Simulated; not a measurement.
The cost of calculations on C3H6Be

C3H6Be has 10 atoms, and is taken here as neutral and with spin multiplicity 1. A run at the CCSD(T)/def2-TZVPP level (196 basis functions) finished in 75 s, on 4 threads of an Intel Xeon at 2.5 GHz, building on an earlier run.

Neighbour distances: C–C 1.34 Å, Be–C 1.68 Å, C–H 1.09 to 1.10 Å. Single points, computed with an electronic-structure code. Settings: no search from other starts; started from an earlier run. Each run used 4 threads of an Intel Xeon at 2.5 GHz.

Method     Basis                       Energy (hartree)  Correlation energy (hartree)  HOMO–LUMO gap (eV)  Dipole (D)  Wall time  Notes
LDA        def2-TZVP (148 functions)   −131.34373        –                             4.90                –           3.0 s
PBE-D4     def2-TZVP (148 functions)   −132.49192        –                             5.04                –           3.2 s
B97M-V     def2-TZVP (148 functions)   −132.71701        –                             5.45                –           8.0 s
r²SCAN-D4  def2-TZVP (148 functions)   −132.60373        –                             5.49                0.08        6.5 s      also forces
HF         def2-TZVP (148 functions)   −131.75723        –                             11.67               –           2.6 s
BHLYP-D4   def2-TZVP (148 functions)   −132.62047        –                             8.93                –           5.5 s
PBE0-D4    def2-TZVP (148 functions)   −132.51698        –                             7.06                –           4.6 s
ωB97M-V    def2-TZVP (148 functions)   −132.61572        –                             10.94               –           11 s
MP2        def2-TZVP (148 functions)   −132.31361        −0.55638                      –                   –           5.0 s      3 frozen orbitals
RPA@PBE    def2-TZVP (148 functions)   −132.68789        −0.95991                      –                   –           11 s       3 frozen orbitals
CCSD(T)    def2-TZVPP (196 functions)  −132.39949        −0.63993                      –                   –           75 s       3 frozen orbitals

No ratio to PBE-D4/def2-TZVP is drawn for the higher levels, because of different settings or a start from an earlier run.

The CCSD(T)/def2-TZVPP run was launched with:
    dft run in.yaml --threads 4 --pin off --events-out ev --progress --plain --max-ram 3916MiB

Times are wall-clock times, each measured once on a host shared with other jobs, which makes it rough. The program was a development build of December 2026, and later builds may differ in speed. Results belong to these settings; their convergence is not shown here.
